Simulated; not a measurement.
Ni5Si28 at 3 levels of theory: results, times and hardware

The system is an interface cell of composition Ni5Si28. A run at the r²SCAN level (33 atoms, 12×12×1 k mesh) needed 1.7 min, on 4 threads of an Intel Xeon Platinum 8375C (Ice Lake).

Cell: 33 atoms, edges of 3.840, 3.840 and 44.267 Å, angles of 90°, 90° and 120°. Single points, computed with an electronic-structure code. Settings: a 12×12×1 k mesh; no spin polarisation. Each one ran with 4 threads of an Intel Xeon Platinum 8375C (Ice Lake).

Method  Basis        Gap (eV)  Wall time  Notes
LDA     PAW, 420 eV  none      26 s
PBE     PAW, 420 eV  none      45 s       also DOS
r²SCAN  PAW, 500 eV  none      1.7 min    also fields on a grid

No ratio to PBE is drawn for r²SCAN, since the runs differ in settings.

The r²SCAN run was launched with:
    dft run input.yaml --threads 4 --pin off --max-ram 11776MiB --backend cpu --events-out ev --progress --plain --runs-dir out

Each time is the wall time of a single run on a host shared with other jobs, which makes it rough. The times of the program are those of a development build of December 2026. The results hold for the settings shown, and need not be converged.
